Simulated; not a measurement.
# MgAlH2S at 6 levels of theory: results, times and hardware

MgAlH2S has 5 atoms, and is taken here as neutral and with spin multiplicity 2. A run at the CCSD(T)/def2-TZVPP level (144 basis functions) took 68 s, on 2 threads of an Arm Neoverse V1. Every run below took under five minutes.

Neighbour distances: Al–S 2.12 Å, Mg–S 2.38 Å, Mg–Al 2.87 Å, Al–H 1.58 to 1.64 Å. Single points, run with an electronic-structure code. Settings: def2-TZVPP (144 functions); unrestricted. Each run used 2 threads of an Arm Neoverse V1.
- PBE-D4: 3.0 s; energy −841.53840 hartree
- r²SCAN-D4: 8.0 s; energy −841.89399 hartree
- B3LYP-D4: 4.2 s; energy −842.03946 hartree
- PBE0-D4: 3.8 s; energy −841.61496 hartree
- ωB97M-V: 17 s; energy −841.91264 hartree
- CCSD(T) (11 frozen orbitals): 68 s; energy −840.79815 hartree, correlation energy −0.48797 hartree

No ratio to PBE-D4 is drawn for the higher levels, because of different settings or searches for a lower state.

The CCSD(T) run was launched with `dft run in.yaml --threads 2 --pin off --events-out ev --progress --plain --max-ram 4352MiB`.

Each time is the wall time of a single run on a shared host, where other jobs can slow it. The program was a development build of December 2026, and later builds may differ in speed. Unless noted, its times include a search for a lower state from other starts. The results hold for the settings shown, and need not be converged.
